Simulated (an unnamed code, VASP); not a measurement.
# The cost of calculations on K2AuH3

The system is a crystal of composition K2AuH3. A relaxation of cell and atoms at the r²SCAN+rVV10 level (6 atoms, 12×12×4 k mesh) finished in 45 min in VASP, with 1 MPI rank on an Intel Xeon.

Starting cell: 6 atoms, space group P-3m1, edges of 3.456, 3.456 and 9.371 Å, angles of 90°, 90° and 120°, 16.16 Å³ per atom. Relaxation of cell and atoms, run with VASP 6.6.1. Settings: plane waves to 600 eV with PAW (Au, H, K_sv); a 12×12×4 k mesh; no spin polarisation. r²SCAN+rVV10 took 45 min with 1 MPI rank on an Intel Xeon. Result: relaxed volume 16.89 Å³/atom, no gap.

The time of r²SCAN+rVV10 includes a first step with PBE, which took 93 s.

Starting cell: 6 atoms, space group P1, edges of 3.497, 3.461 and 9.389 Å, angles of 88.9°, 90° and 119.5°, 16.48 Å³ per atom. Relaxation of cell and atoms, computed with the unnamed code. Further output: fields on a grid. Settings: plane waves to 420 eV with PAW; a 6×6×2 k mesh; no spin polarisation; PBEsol. Result: relaxed volume 22.16 Å³/atom, gap 1.72 eV.

Each step of the r²SCAN+rVV10 run was launched with `mpirun -np 1 vasp_std > vasp.out`.

Times are wall-clock times, each measured once on a host shared with other jobs, which makes it rough. Gaps are read on the k mesh, which can miss the band edges. The results hold for the settings shown, and need not be converged.
